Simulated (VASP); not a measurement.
# Timings for TlSn: LDA and r²SCAN

The system is a crystal of composition TlSn. A run at the r²SCAN level (2 atoms, 12×12×6 k mesh) needed 12 min in VASP, with 1 MPI rank on an AMD EPYC (Zen 5).

Cell: 2 atoms, space group Cm, edges of 3.309, 3.309 and 5.962 Å, angles of 100°, 100° and 65°, 28.94 Å³ per atom. Single points with forces and stress, computed with VASP 6.6.1. Settings: no spin polarisation.
- LDA (plane waves to 500 eV with PAW (Sn_d, Tl_d); 11×11×6 mesh; also fields on a grid): 51 s with 1 MPI rank on an Intel Xeon (Emerald Rapids); no gap, pressure −3.2 GPa, largest force 0.020 eV/Å
- r²SCAN (plane waves to 550 eV with PAW (Sn_d, Tl_d); 12×12×6 mesh): 12 min with 1 MPI rank on an AMD EPYC (Zen 5); no gap, pressure −0.1 GPa, largest force 0.013 eV/Å

No cost ratio is given, since the runs differ in hardware and settings. The time of r²SCAN includes a first step with PBE, which took 2.4 min.

Each step of the r²SCAN run was launched with `mpirun -np 1 vasp_std > vasp.out`.

Times are wall-clock times, each measured once on a host shared with other jobs, which makes it rough. Results belong to these settings; their convergence is not shown here.
